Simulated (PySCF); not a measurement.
C2Cl2N2S: results and run times by method

C2Cl2N2S (SMILES Clc1nsc(Cl)n1) has 7 atoms, and is taken here as neutral and with spin multiplicity 1. An NMR calculation at the PBE0/pcSseg-1 level (140 basis functions) took 20 s in PySCF, on 1 thread of an Intel Xeon Platinum 8259CL (Cascade Lake).

Neighbour distances: C–Cl 1.68 Å, N–S 1.63 Å, C–S 1.76 Å, C–N 1.29 to 1.35 Å. NMR calculations, computed with PySCF 2.14.0 (with in-house routines). Settings: density fitting. Each run used 1 thread of an Intel Xeon Platinum 8259CL (Cascade Lake).

Method   Basis                      Mean C shielding (ppm)  HOMO–LUMO gap (eV)  Wall time  Notes
B97-D    def2-SVPD (161 functions)  27.9                    3.98                40 s
HCTH407  cc-pCVDZ (153 functions)   22.9                    4.09                24 s
PBE0     pcSseg-1 (140 functions)   9.9                     5.97                20 s       also field gradients and fields on a grid

No ratio to B97-D/def2-SVPD is drawn for PBE0/pcSseg-1, since the runs differ in settings.

Times are wall-clock times, each measured once on a host shared with other jobs, which makes it rough. Results belong to these settings; their convergence is not shown here.
